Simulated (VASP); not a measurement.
# Ag2I: results and run times by method

The system is a crystal of composition Ag2I. A relaxation of cell and atoms at the r²SCAN level (3 atoms, 6×6×4 k mesh) finished in 23 min in VASP, with 1 MPI rank on an AMD EPYC 7R13 (Zen 3).

Starting cell: 3 atoms, space group P-3m1, edges of 3.453, 3.453 and 6.595 Å, angles of 90°, 90° and 120°, 22.70 Å³ per atom. Relaxation of cell and atoms, run with VASP 6.6.1. Settings: plane waves to 550 eV with PAW (Ag, I); a 6×6×4 k mesh; no spin polarisation. r²SCAN took 23 min with 1 MPI rank on an AMD EPYC 7R13 (Zen 3). Result: relaxed volume 25.43 Å³/atom, no gap.

The time of r²SCAN includes a first relaxation with PBE, which took 4.1 min.

Starting cell: 3 atoms, space group P-3m1, edges of 3.540, 3.540 and 6.763 Å, angles of 90°, 90° and 120°, 24.47 Å³ per atom. Relaxation of cell and atoms, run with VASP 6.6.1. Settings: plane waves to 500 eV with PAW (Ag, I); a 6×6×4 k mesh; no spin polarisation. PBEsol took 2.4 min with 1 MPI rank on an Intel Xeon. Result: relaxed volume 23.75 Å³/atom, no gap.

Each step of the r²SCAN run was launched with `mpirun -np 1 vasp_std > vasp.out`.

Each time is the wall time of a single run on a shared host, where other jobs can slow it. The results hold for the settings shown, and need not be converged.
